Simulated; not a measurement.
# C3H6Li at 3 levels of theory: results, times and hardware

C3H6Li has 10 atoms, and is taken here with a charge of +1 and with spin multiplicity 1. A run at the CCSD(T)/def2-TZVP level (143 basis functions) finished in 27 s, on 1 thread of an Arm Neoverse V1.

Neighbour distances: C–C 1.50 to 1.55 Å, Li–C 2.16 Å, C–H 1.09 to 1.10 Å. Single points, run with an electronic-structure code. Hardware for each run: 1 thread of an Arm Neoverse V1.
- PBE0 (def2-TZVPD, 182 functions; also forces): 6.6 s; energy −125.09412 hartree, HOMO–LUMO gap 8.48 eV
- CCSD(T) (def2-TZVP, 143 functions; 3 frozen orbitals): 27 s; energy −124.96312 hartree, correlation energy −0.59068 hartree

No cost ratio is given, since the runs differ in settings.

Another geometry was used too. Neighbour distances: C–C 1.49 to 1.53 Å, Li–C 2.30 Å, C–H 1.08 to 1.09 Å. Single point, computed with an electronic-structure code. Settings: def2-SVP (81 functions); no search from other starts. r²SCAN-D4 took 2.5 s on 1 thread of an Arm Neoverse V1. Result: energy −125.04308 hartree.

The CCSD(T)/def2-TZVP run was launched with `dft run input.yaml --threads 1 --pin off --max-ram 2610MiB --events-out events.jsonl --progress --plain --runs-dir runs`.

Times are wall-clock times, each measured once on a shared host, where other jobs can slow it. The program was a development build of December 2026, and later builds may differ in speed. Unless noted, its times include a search for a lower state from other starts. Results belong to these settings; their convergence is not shown here.
